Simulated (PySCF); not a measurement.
# Timings for C3HF2NS: WP04 and PBE0

C3HF2NS (SMILES N#CC1(F)SC1F) has 8 atoms, and is taken here as neutral and with spin multiplicity 1. A run at the PBE0/def2-SVP level (107 basis functions) finished in 3.4 s in PySCF, on 1 thread of an Arm Neoverse V1.

Neighbour distances include: C–S 1.80 to 1.82 Å, C–F 1.34 to 1.35 Å, C–N 1.14 Å, C–C 1.43 to 1.50 Å. NMR calculation, computed with PySCF 2.14.0 (with in-house routines). Settings: pcSseg-1 (131 functions); density fitting; continuum solvent, acetonitrile. WP04 took 8.6 s on 1 thread of an Arm Neoverse V1. Result: mean C shielding 76.6 ppm, mean H shielding 25.46 ppm, HOMO–LUMO gap 5.59 eV.

The geometry is the same as above. Single point, computed with PySCF 2.14.0 (with in-house routines). Settings: def2-SVP (107 functions); density fitting; continuum solvent, acetonitrile. PBE0 took 3.4 s on 1 thread of an Arm Neoverse V1. Result: energy −766.55387 hartree, HOMO–LUMO gap 6.87 eV, dipole 2.57 D.

Times are wall-clock times, each measured once on a shared host, where other jobs can slow it. Results belong to these settings; their convergence is not shown here.
